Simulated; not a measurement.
# How long does CCSD(T) take for C4H8O?

C4H8O has 13 atoms, and is taken here with a charge of +1 and with spin multiplicity 2. A run at the CCSD(T)/cc-pVDZ level (110 basis functions) finished in 4.4 min, on 1 thread of an Arm Neoverse V2. Every run below took under ten minutes.

Neighbour distances: C–O 1.20 Å, C–C 1.50 to 1.53 Å, C–H 1.09 to 1.11 Å. Single points, computed with an electronic-structure code. Settings: cc-pVDZ (110 functions); unrestricted. Each one ran with 1 thread of an Arm Neoverse V2.

| Method | Energy (hartree) | Correlation energy (hartree) | Wall time | Notes |
| --- | --- | --- | --- | --- |
| PBE | −231.82311 | – | 20 s |  |
| revPBE | −232.05662 | – | 19 s |  |
| r²SCAN | −231.98710 | – | 34 s |  |
| HF | −230.69129 | – | 7.2 s |  |
| B3LYP | −232.11648 | – | 21 s |  |
| CAM-B3LYP | −231.98661 | – | 26 s |  |
| PBE0 | −231.84502 | – | 22 s |  |
| MP2 | −231.38180 | −0.69051 | 8.1 s | 5 frozen orbitals |
| CCSD(T) | −231.47683 | −0.78554 | 4.4 min | 5 frozen orbitals |

No ratio to PBE is drawn for the higher levels, because of different settings or searches for a lower state. MP2 gives 88 % of the correlation energy of CCSD(T).

Neighbour distances at the start: C–O 1.17 Å, C–C 1.50 to 1.65 Å, C–H 1.09 to 1.11 Å. Geometry optimisations, run with an electronic-structure code. Settings: def2-TZVP (203 functions); unrestricted. Hardware for each run: 4 threads of an Intel Xeon Platinum 8488C (Sapphire Rapids).

| Method | Energy (hartree) | Wall time | Notes |
| --- | --- | --- | --- |
| ωB97X-V | −232.12183 | 3.6 min |  |
| B2PLYP | −231.98863 | 5.4 min | 5 frozen orbitals |

No cost ratio is given, because of possibly different numbers of steps.

The CCSD(T)/cc-pVDZ run was launched with `dft run molecule.yaml --threads 1 --pin off --max-ram 3480MiB --events-out events.jsonl --progress --plain --runs-dir runs`.

Each time is the wall time of a single run on a host shared with other jobs, which makes it rough. The program was a development build of December 2026, and later builds may differ in speed. Unless noted, its times include a search for a lower state from other starts. Results belong to these settings; their convergence is not shown here.
